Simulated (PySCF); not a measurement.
# SmHO2 at 2 levels of theory: results, times and hardware

SmHO2 has 4 atoms, and is taken here with a charge of −1 and with spin multiplicity 1. A run at the CAM-B3LYP level (64 basis functions) finished in 3.5 s in PySCF, on 2 threads of an Intel Xeon Platinum 8488C (Sapphire Rapids), building on an earlier run. Every run below took under ten seconds.

Neighbour distances: Sm–O 2.04 to 2.31 Å, O–H 0.96 Å. Single points with forces, run with PySCF 2.14.0. Settings: Sm lcecp-0-SVP with ECP52, O def2-SVP, H def2-SVP (64 functions); density fitting; 6 f electrons in the core, outside the multiplicity; started from an earlier run. Each one ran with 2 threads of an Intel Xeon Platinum 8488C (Sapphire Rapids).
- TPSS: 4.6 s; energy −179.82808 hartree, HOMO–LUMO gap 0.68 eV
- CAM-B3LYP: 3.5 s; energy −179.71524 hartree, HOMO–LUMO gap 3.75 eV

No cost ratio is given, because of a start from an earlier run. The highest filled level lies above zero in at least one run, where the extra charge is then held only by the finite basis.

The CAM-B3LYP run was launched with `OMP_NUM_THREADS=2 python run.py`.

Each time is the wall time of a single run on a host shared with other jobs, which makes it rough. Results belong to these settings; their convergence is not shown here.
